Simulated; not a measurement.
# GeH3SO at 6 levels of theory: results, times and hardware

GeH3SO has 6 atoms, and is taken here with a charge of −1 and with spin multiplicity 1. A run at the CCSD(T)/def2-TZVPPD level (196 basis functions) finished in 1.8 min, on 2 threads of an Arm Neoverse V1. Every run below took under five minutes.

Neighbour distances: Ge–O 2.02 Å, S–O 1.80 Å, Ge–H 1.59 to 1.60 Å, O–H 0.96 Å. Single points, computed with an electronic-structure code. Settings: def2-TZVPPD (196 functions). Hardware for each run: 2 threads of an Arm Neoverse V1.
- PBE-D4: 3.2 s; energy −2551.70459 hartree
- r²SCAN-D4: 5.5 s; energy −2552.18776 hartree
- B3LYP-D4: 6.0 s; energy −2552.34650 hartree
- PBE0-D4: 4.3 s; energy −2551.78252 hartree, HOMO–LUMO gap 3.73 eV
- ωB97M-V: 16 s; energy −2552.10295 hartree
- CCSD(T) (15 frozen orbitals): 1.8 min; energy −2550.26864 hartree, correlation energy −0.74347 hartree

With matching settings and hardware, r²SCAN-D4 took about 1.7 times as long as PBE-D4, ωB97M-V about 4.8 times and CCSD(T) about 33 times.

The CCSD(T) run was launched with `dft run in.yaml --threads 2 --pin off --events-out ev --progress --plain --max-ram 4352MiB`.

Times are wall-clock times, each measured once on a host shared with other jobs, which makes it rough. The times of the program are those of a development build of December 2026. Unless noted, its times include a search for a lower state from other starts. Results belong to these settings; their convergence is not shown here.
